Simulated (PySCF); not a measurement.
# The cost of calculations on At3

At3 has 3 atoms, and is taken here with a charge of −1 and with spin multiplicity 3, which need not be its ground state. A run at the PBE0 level (78 basis functions) took 4.3 s in PySCF, on 2 threads of an Arm Neoverse V1, building on an earlier run. Every run below took under ten seconds.

Neighbour distances: At–At 3.48 Å. Single points with forces, run with PySCF 2.14.0. Settings: At def2-SVP with ECP60 (78 functions); unrestricted; density fitting; started from an earlier run. Each run used 2 threads of an Arm Neoverse V1.

| Method | Energy (hartree) | Wall time |
| --- | --- | --- |
| PBE | −787.64591 | 3.7 s |
| revPBE | −787.79878 | 3.5 s |
| HF | −784.17115 | 3.3 s |
| PBE0 | −787.60777 | 4.3 s |

No ratio to PBE is drawn for PBE0, because of a start from an earlier run.

The PBE0 run was launched with `OMP_NUM_THREADS=2 python run.py`.

Times are wall-clock times, each measured once on a shared host, where other jobs can slow it. Results belong to these settings; their convergence is not shown here.
